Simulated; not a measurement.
# How long does CCSD(T) take for Si2PH7O?

Si2PH7O (SMILES O[SiH2]P[SiH3]) has 11 atoms, and is taken here as neutral and with spin multiplicity 1. A run at the CCSD(T)/def2-TZVPP level (255 basis functions) finished in 35 s, on 4 threads of an Intel Xeon 6975P-C (Granite Rapids). Every run below took under a minute.

Neighbour distances include: Si–P 2.25 Å, Si–O 1.65 Å, P–H 1.42 Å, Si–H 1.48 to 1.49 Å. Single points, computed with an electronic-structure code. Each one ran with 4 threads of an Intel Xeon 6975P-C (Granite Rapids).

| Method | Basis | Energy (hartree) | Correlation energy (hartree) | HOMO–LUMO gap (eV) | Dipole (D) | Wall time | Notes |
| --- | --- | --- | --- | --- | --- | --- | --- |
| PBE-D4 | def2-TZVPP (255 functions) | −999.34686 | – | 5.20 | 1.51 | 2.1 s | also forces |
| r²SCAN-D4 | def2-TZVPP (255 functions) | −999.77376 | – | 5.81 | 1.57 | 3.1 s | also forces |
| PBE0-D4 | def2-TZVPP (255 functions) | −999.43892 | – | 7.16 | – | 2.5 s |  |
| ωB97M-V | def2-TZVPP (255 functions) | −999.78452 | – | 10.91 | 1.53 | 7.0 s | also forces |
| ωB97X-V | def2-TZVPP (255 functions) | −999.71880 | – | 11.39 | – | 5.5 s |  |
| B2PLYP | def2-TZVPP (255 functions) | −999.46763 | – | – | – | 3.8 s | 16 frozen orbitals |
| MP2 | def2-QZVPP (477 functions) | −998.40303 | −0.70442 | – | – | 15 s | 16 frozen orbitals |
| CCSD(T) | def2-TZVPP (255 functions) | −998.40477 | −0.73791 | – | – | 35 s | 16 frozen orbitals |

With matching settings and hardware, r²SCAN-D4/def2-TZVPP took about 1.5 times as long as PBE-D4/def2-TZVPP, and ωB97M-V/def2-TZVPP about 3.3 times. No ratio to PBE-D4/def2-TZVPP is drawn for the other higher levels, since the runs differ in settings.

The CCSD(T)/def2-TZVPP run was launched with `dft run in.yaml --threads 4 --pin off --events-out ev --progress --plain --max-ram 10444MiB`.

Each time is the wall time of a single run on a shared host, where other jobs can slow it. The times of the program are those of a development build of December 2026. Unless noted, its times include a search for a lower state from other starts. The results hold for the settings shown, and need not be converged.
